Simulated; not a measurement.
C2HLiSn: results and run times by method

C2HLiSn (SMILES [Li-]1[C]2=[CH][Sn+]12) has 5 atoms, and is taken here as neutral and with spin multiplicity 1. A run at the CCSD(T)/def2-TZVPP level (145 basis functions) needed 97 s, on 1 thread of an Intel Xeon at 2.5 GHz (Skylake/Cascade Lake).

Neighbour distances include: Sn–C 2.18 to 2.35 Å, Li–Sn 2.90 Å, C–C 1.31 Å, Li–C 1.92 Å. Single points, run with an electronic-structure code. Settings: core potential. Each one ran with 1 thread of an Intel Xeon at 2.5 GHz (Skylake/Cascade Lake).

Method   Basis                       Energy (hartree)  Correlation energy (hartree)  HOMO–LUMO gap (eV)  Dipole (D)  Wall time  Notes
PBE0     def2-TZVPD (156 functions)  −298.48844        –                             2.65                4.18        15 s       also forces
CCSD(T)  def2-TZVPP (145 functions)  −297.76854        −0.69193                      –                   –           97 s       6 frozen orbitals

No cost ratio is given, since the runs differ in settings.

Another geometry was used too. Neighbour distances include: Sn–C 2.18 to 2.46 Å, Li–Sn 2.82 Å, C–C 1.29 Å, Li–C 1.95 Å. Single point, run with an electronic-structure code. Settings: def2-SVP (68 functions); no search from other starts; core potential. r²SCAN-D4 took 3.9 s on 1 thread of an Intel Xeon at 2.5 GHz (Skylake/Cascade Lake). Result: energy −298.52450 hartree.

The CCSD(T)/def2-TZVPP run was launched with:
    dft run input.yaml --threads 1 --pin off --max-ram 2610MiB --events-out events.jsonl --progress --plain --runs-dir runs

Times are wall-clock times, each measured once on a host shared with other jobs, which makes it rough. The program was a development build of December 2026, and later builds may differ in speed. Unless noted, its times include a search for a lower state from other starts. Results belong to these settings; their convergence is not shown here.
